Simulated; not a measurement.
# CsBrF: results and run times by method

The system is a crystal of composition CsBrF. A relaxation of cell and atoms at the r²SCAN+rVV10 level (6 atoms, 6×6×2 k mesh) finished in 4.0 min, on 2 threads of an AMD EPYC 7R13 (Zen 3). Every run below took under five minutes.

Starting cell: 6 atoms, space group Pmmn, edges of 4.450, 4.139 and 10.348 Å, angles of 90°, 31.77 Å³ per atom. Relaxation of cell and atoms, run with an electronic-structure code. Settings: plane waves to 500 eV with PAW; a 6×6×2 k mesh; no spin polarisation. r²SCAN+rVV10 took 4.0 min on 2 threads of an AMD EPYC 7R13 (Zen 3). Result: relaxed volume 31.17 Å³/atom, no gap.

Starting cell: 12 atoms, space group P1, edges of 4.473, 8.306 and 10.186 Å, angles of 89.6°, 91.1° and 89°, 31.52 Å³ per atom. Relaxation of cell and atoms, run with an electronic-structure code. Settings: plane waves to 420 eV with PAW; a 4×2×2 k mesh; no spin polarisation. PBEsol took 2.4 min on one NVIDIA H100 GPU and 2 threads of an AMD EPYC 7R13 (Zen 3). Result: relaxed volume 38.67 Å³/atom, no gap.

The r²SCAN+rVV10 run was launched with `dft run input.yaml --threads 2 --pin off --max-ram 20275MiB --backend cpu --events-out ev --progress --plain --runs-dir out`.

Each time is the wall time of a single run on a shared host, where other jobs can slow it. Other jobs may have used the GPU too. The times of the program are those of a development build of December 2026. Results belong to these settings; their convergence is not shown here.
